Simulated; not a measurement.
# The cost of calculations on CH6AlIn

CH6AlIn (SMILES [AlH2][CH2][InH2]) has 9 atoms, and is taken here as neutral and with spin multiplicity 1. A run at the CCSD(T)/def2-QZVPP level (389 basis functions) finished in 10 s, on one NVIDIA H100 GPU and 2 threads of an AMD EPYC 7R13 (Zen 3). Every run below took under a minute.

Neighbour distances include: In–C 2.16 Å, Al–C 1.93 Å, In–H 1.73 Å, Al–H 1.59 Å. Single points, computed with an electronic-structure code. Settings: core potential.

| Method | Basis | Energy (hartree) | Correlation energy (hartree) | HOMO–LUMO gap (eV) | Dipole (D) | Wall time | Hardware | Notes |
| --- | --- | --- | --- | --- | --- | --- | --- | --- |
| LDA | def2-TZVPP (207 functions) | −472.46141 | – | 3.63 | – | 1.2 s | 2 threads, AMD EPYC 7R13 (Zen 3) |  |
| BLYP-D4 | def2-TZVPP (207 functions) | −474.19387 | – | 3.63 | – | 2.3 s | 2 threads, AMD EPYC 7R13 (Zen 3) |  |
| B97M-V | def2-TZVPP (207 functions) | −474.21210 | – | 4.01 | – | 7.5 s | 2 threads, AMD EPYC 7R13 (Zen 3) |  |
| r²SCAN-D4 | def2-TZVPP (207 functions) | −474.27159 | – | 4.21 | 1.13 | 4.0 s | 2 threads, AMD EPYC 7R13 (Zen 3) | also forces |
| HSE06-D4 | def2-TZVPP (207 functions) | −474.07848 | – | 4.78 | – | 2.9 s | 2 threads, AMD EPYC 7R13 (Zen 3) |  |
| PBE0-D4 | def2-TZVPP (207 functions) | −474.08951 | – | 5.53 | – | 2.6 s | 2 threads, AMD EPYC 7R13 (Zen 3) |  |
| r²SCANh-D4 | def2-TZVPP (207 functions) | −474.25487 | – | 4.86 | – | 3.9 s | 2 threads, AMD EPYC 7R13 (Zen 3) |  |
| B2PLYP | def2-TZVPP (207 functions) | −473.87922 | – | – | – | 5.5 s | 2 threads, AMD EPYC 7R13 (Zen 3) | 10 frozen orbitals |
| RPA@PBE | def2-TZVPP (207 functions) | −473.35202 | −0.93013 | – | – | 4.6 s | 2 threads, AMD EPYC 7R13 (Zen 3) | 10 frozen orbitals |
| CCSD(T) | def2-TZVPP (207 functions) | −473.07915 | −0.61072 | – | – | 2.6 s | 1 × NVIDIA H100 + 2 threads, AMD EPYC 7R13 (Zen 3) | 10 frozen orbitals |
| CCSD(T) | def2-QZVPP (389 functions) | −473.27187 | −0.79273 | – | – | 10 s | 1 × NVIDIA H100 + 2 threads, AMD EPYC 7R13 (Zen 3) | 10 frozen orbitals |

At the same numerical settings on the same kind of machine, PBE0-D4/def2-TZVPP took about 2.1 times as long as LDA/def2-TZVPP, B2PLYP/def2-TZVPP about 4.6 times and RPA@PBE/def2-TZVPP about 3.8 times. No ratio to LDA/def2-TZVPP is drawn for r²SCAN-D4/def2-TZVPP, CCSD(T)/def2-TZVPP or CCSD(T)/def2-QZVPP, since the runs differ in hardware or settings.

The CCSD(T)/def2-QZVPP run was launched with `dft run in.yaml --threads 2 --pin off --events-out ev --progress --plain --max-ram 22528MiB --backend cuda --devices 0, --max-vram 18GiB`.

Times are wall-clock times, each measured once on a shared host, where other jobs can slow it. Other jobs may have used the GPU too. The program was a development build of December 2026, and later builds may differ in speed. Unless noted, its times include a search for a lower state from other starts. The results hold for the settings shown, and need not be converged.
